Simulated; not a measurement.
GaSnH2OCl2 at 2 levels of theory: results, times and hardware

GaSnH2OCl2 has 7 atoms, and is taken here with a charge of +1 and with spin multiplicity 1. A run at the r²SCAN-D4/def2-SVP level (118 basis functions) took 5.1 s, on 2 threads of an Arm Neoverse N1. Every run below took under a minute.

Neighbour distances include: Sn–Cl 2.32 Å, Sn–O 2.32 Å, Ga–Cl 2.58 Å, Ga–O 2.15 Å. Single points, computed with an electronic-structure code. Each one ran with 2 threads of an Arm Neoverse N1.

Method     Basis                     Energy (hartree)  Wall time  Notes
r²SCAN-D4  def2-SVP (118 functions)  −3135.22953       5.1 s      no search from other starts; core potential
HF         STO-3G (70 functions)     −8848.20120       14 s

No ratio is drawn from the two times, since the runs differ in settings.

The r²SCAN-D4/def2-SVP run was launched with:
    dft run input.yaml --threads 2 --pin off --max-ram 4350MiB --events-out events.jsonl --progress --plain --runs-dir runs

Each time is the wall time of a single run on a host shared with other jobs, which makes it rough. The times of the program are those of a development build of December 2026. Unless noted, its times include a search for a lower state from other starts. The results hold for the settings shown, and need not be converged.
